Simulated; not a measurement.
# What PBE and HSE06 cost for WSi7O16

The system is a supercell of composition WSi7O16 with a charge of +1 per cell. A run at the HSE06 level (24 atoms, 1×1×1 shifted k mesh) took 41 s, on 8 threads of an Arm Neoverse V1, building on an earlier run. Every run below took under a minute.

Cell: 24 atoms, edges of 8.726, 8.726 and 7.186 Å, angles of 65.7°, 65.7° and 48.6°, 15.27 Å³ per atom. Single points with forces, run with an electronic-structure code. Settings: a 1×1×1 shifted k mesh; spin-polarised; total moment held. Hardware for each run: 8 threads of an Arm Neoverse V1.
- PBE (plane waves to 550 eV with PAW (an earlier set)): 4.8 s; gap 0.49 eV, largest force 0.017 eV/Å, net moment 1.00 μB
- r²SCAN (plane waves to 500 eV with PAW (an earlier set)): 8.1 s; gap 0.89 eV, largest force 0.367 eV/Å, net moment 1.00 μB
- HSE06 (plane waves to 420 eV with PAW (an earlier set); started from an earlier run; also populations, field gradients and analysis of states): 41 s; gap 2.20 eV, largest force 0.480 eV/Å, net moment 1.00 μB

No ratio to PBE is drawn for r²SCAN or HSE06, since the runs differ in settings.

The HSE06 run was launched with `dft run input.yaml --threads 8 --pin off --max-ram 18841MiB --backend cpu --events-out ev --progress --plain --runs-dir out`.

Times are wall-clock times, each measured once on a shared host, where other jobs can slow it. The times of the program are those of a development build of December 2026. With spin, its times can include a search for a lower state. Gaps lie between the cell's highest filled and lowest empty level on the k mesh. The 1×1×1 mesh is coarse, and a denser one would cost more. Results belong to these settings; their convergence is not shown here.
